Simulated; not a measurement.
# The cost of calculations on CH2BClFNa

CH2BClFNa has 7 atoms, and is taken here as neutral and with spin multiplicity 1. A run at the r²SCAN-D4/def2-SVP level (85 basis functions) needed 5.4 s, on 1 thread of an AMD EPYC (Zen 3). Every run below took under ten seconds.

Neighbour distances include: C–Cl 1.75 Å, Na–F 1.97 Å, Na–C 2.51 Å, Na–B 2.35 Å. Single points, computed with an electronic-structure code. Each one ran with 1 thread of an AMD EPYC (Zen 3).

| Method | Basis | Energy (hartree) | Wall time | Notes |
| --- | --- | --- | --- | --- |
| r²SCAN-D4 | def2-SVP (85 functions) | −786.07204 | 5.4 s | no search from other starts |
| HF | STO-3G (35 functions) | −775.47953 | 0.51 s |  |

No cost ratio is given, since the runs differ in settings.

The r²SCAN-D4/def2-SVP run was launched with `dft run input.yaml --threads 1 --pin off --max-ram 2610MiB --events-out events.jsonl --progress --plain --runs-dir runs`.

Each time is the wall time of a single run on a host shared with other jobs, which makes it rough. The program was a development build of December 2026, and later builds may differ in speed. Unless noted, its times include a search for a lower state from other starts. Results belong to these settings; their convergence is not shown here.
